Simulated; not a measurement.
# How long does RPA@PBE take for Mo4O12?

Mo4O12 has 16 atoms, and is taken here as neutral and with spin multiplicity 1. A run at the RPA@PBE/def2-TZVP level (532 basis functions) finished in 6.5 s, on one NVIDIA H100 GPU and 2 threads of an AMD EPYC 7R13 (Zen 3), building on an earlier run.

Neighbour distances: Mo–Mo 3.70 Å, Mo–O 1.69 to 1.89 Å. Single points, computed with an electronic-structure code. Settings: def2-TZVP (532 functions); core potential. Hardware for each run: one NVIDIA H100 GPU and 2 threads of an AMD EPYC 7R13 (Zen 3).

| Method | Energy (hartree) | Correlation energy (hartree) | HOMO–LUMO gap (eV) | Wall time | Notes |
| --- | --- | --- | --- | --- | --- |
| PBE-D4 | −1176.02166 | – | 3.40 | 4.8 s | no search from other starts; density fitting; started from an earlier run; also forces |
| r²SCAN-D4 | −1176.47424 | – | 3.75 | 4.2 s | no search from other starts; density fitting; started from an earlier run |
| HF | −1169.18332 | – | 12.96 | 2.4 s | no search from other starts; density fitting; started from an earlier run |
| HSE06-D4 | −1175.60276 | – | 4.83 | 4.5 s | no search from other starts; density fitting; started from an earlier run |
| PBE0 | −1175.61192 | – | – | 6.0 s | density fitting; also forces |
| MP2 | −1174.27496 | −5.09133 | – | 4.6 s | 12 frozen orbitals; no search from other starts; started from an earlier run |
| RPA@PBE | −1175.69719 | −6.84950 | – | 6.5 s | 12 frozen orbitals; no search from other starts; started from an earlier run |

No ratio to PBE-D4 is drawn for the higher levels, since the runs differ in settings.

The RPA@PBE run was launched with `dft run in.yaml --threads 2 --pin off --events-out ev --progress --plain --max-ram 31744MiB --backend cuda --devices 0, --max-vram 18GiB`.

Each time is the wall time of a single run on a host shared with other jobs, which makes it rough. Other jobs may have used the GPU too. The program was a development build of December 2026, and later builds may differ in speed. Unless noted, its times include a search for a lower state from other starts. The results hold for the settings shown, and need not be converged.
